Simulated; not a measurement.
# The cost of calculations on Sr32NO31

The system is a supercell of composition Sr32NO31 with a charge of +1 per cell. A run at the HSE06 level (64 atoms, 1×1×1 shifted k mesh) took 55 s, on one NVIDIA GB300 GPU and 8 threads of an Arm Neoverse V2. Every run below took under five minutes.

Cell: 64 atoms, edges of 10.245 Å, angles of 90°, 16.80 Å³ per atom. Single points with forces, populations and analysis of states, run with an electronic-structure code. Settings: a 1×1×1 shifted k mesh; spin-polarised; symmetry off.

| Method | Basis | Gap (eV) | Largest force (eV/Å) | Net moment (μB) | Wall time | Hardware |
| --- | --- | --- | --- | --- | --- | --- |
| LDA | PAW, 420 eV | 0.12 | 0.036 | 2.00 | 10 s | 1 × NVIDIA H100 + 2 threads, AMD EPYC 7R13 (Zen 3) |
| PBE | PAW, 420 eV | 0.41 | 0.024 | 2.00 | 13 s | 1 × NVIDIA H100 + 2 threads, AMD EPYC 7R13 (Zen 3) |
| r²SCAN | PAW, 500 eV | 0.76 | 0.220 | 2.00 | 20 s | 1 × NVIDIA H100 + 2 threads, AMD EPYC 7R13 (Zen 3) |
| HSE06 | PAW, 420 eV | 1.78 | 0.443 | 2.00 | 55 s | 1 × NVIDIA GB300 + 8 threads, Arm Neoverse V2 |
| PBE0 | PAW, 420 eV | 2.55 | 0.451 | 2.00 | 98 s | 1 × NVIDIA H100 + 2 threads, AMD EPYC 7R13 (Zen 3) |

No ratio to PBE is drawn for r²SCAN, HSE06 or PBE0, because of different hardware or settings or searches for a lower state. The gap is 1.37 eV wider with HSE06 than with PBE.

The HSE06 run was launched with `dft run in.yaml --threads 8 --pin off --max-ram 118750MiB --runs-dir r --events-out ev --progress --plain --backend cuda --devices 0,`.

Each time is the wall time of a single run on a host shared with other jobs, which makes it rough. Other jobs may have used the GPU too. The program was a development build of December 2026, and later builds may differ in speed. With spin, its times can include a search for a lower state. Gaps lie between the cell's highest filled and lowest empty level on the k mesh. The results hold for the settings shown, and need not be converged.
